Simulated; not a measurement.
How long does r²SCAN take for CuBSiNH2?

CuBSiNH2 has 6 atoms, and is taken here with a charge of −1 and with spin multiplicity 1. A run at the r²SCAN-D4/def2-SVPD level (114 basis functions) needed 5.1 s, on 2 threads of an Intel Xeon at 2.5 GHz (Skylake/Cascade Lake). Every run below took under ten seconds.

Neighbour distances: Cu–B 1.98 Å, Si–N 1.62 Å, B–N 1.37 Å, B–H 1.23 Å. No bond of normal length joins CuBSiNH and H, which come within 2.20 Å. Single points, run with an electronic-structure code. Each one ran with 2 threads of an Intel Xeon at 2.5 GHz (Skylake/Cascade Lake).

Method     Basis                      Energy (hartree)  HOMO–LUMO gap (eV)  Wall time  Notes
r²SCAN-D4  def2-SVPD (114 functions)  −2010.33368       1.63                5.1 s      no search from other starts
HF         STO-3G (39 functions)      −1984.90862       –                   5.1 s

No ratio is drawn from the two times, since the runs differ in settings.

The r²SCAN-D4/def2-SVPD run was launched with:
    dft run input.yaml --threads 2 --pin off --max-ram 4350MiB --events-out events.jsonl --progress --plain --runs-dir runs

Each time is the wall time of a single run on a host shared with other jobs, which makes it rough. The times of the program are those of a development build of December 2026. Unless noted, its times include a search for a lower state from other starts. Results belong to these settings; their convergence is not shown here.
